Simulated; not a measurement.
# Ga3Sb2N: results and run times by method

The system is a crystal of composition Ga3Sb2N. A run at the HSE06 level (6 atoms, 4×4×4 k mesh) finished in 84 s, on one NVIDIA H100 GPU and 2 threads of an AMD EPYC 7R13 (Zen 3). Every run below took under five minutes.

Cell: 6 atoms, space group Imm2, edges of 6.869 Å, angles of 146.6°, 59.3° and 132.5°, 21.75 Å³ per atom. Single points with forces, stress and bands on a path, run with an electronic-structure code. Settings: no spin polarisation.

| Method | Basis | k mesh | Gap (eV) | Pressure (GPa) | Largest force (eV/Å) | Wall time | Hardware | Notes |
| --- | --- | --- | --- | --- | --- | --- | --- | --- |
| PBE | PAW, 420 eV | 8×8×8 | none | 2.6 | 0.192 | 31 s | 2 threads, AMD EPYC 7R13 (Zen 3) |  |
| r²SCAN | PAW, 500 eV | 8×8×8 | none | 0.0 | 0.002 | 47 s | 2 threads, AMD EPYC 7R13 (Zen 3) | also fields on a grid |
| HSE06 | PAW, 420 eV | 4×4×4 | none | −0.1 | 0.114 | 84 s | 1 × NVIDIA H100 + 2 threads, AMD EPYC 7R13 (Zen 3) |  |

No ratio to PBE is drawn for r²SCAN or HSE06, since the runs differ in hardware or settings.

Starting cell: 6 atoms, space group Imm2, edges of 6.955 Å, angles of 146.7°, 59.4° and 132.3°, 22.56 Å³ per atom. Relaxation of cell and atoms, run with an electronic-structure code. Further output: fields on a grid. Settings: plane waves to 500 eV with PAW; an 8×8×8 k mesh; no spin polarisation. r²SCAN took 4.0 min on 2 threads of an AMD EPYC 7R13 (Zen 3). Result: relaxed volume 21.75 Å³/atom, no gap.

The r²SCAN (relaxation) run was launched with `dft run input.yaml --threads 2 --pin off --max-ram 29491MiB --backend cpu --events-out ev --progress --plain --runs-dir out`.

Each time is the wall time of a single run on a host shared with other jobs, which makes it rough. Other jobs may have used the GPU too. The times of the program are those of a development build of December 2026. The 4×4×4 mesh is coarse, and a denser one would cost more. Results belong to these settings; their convergence is not shown here.
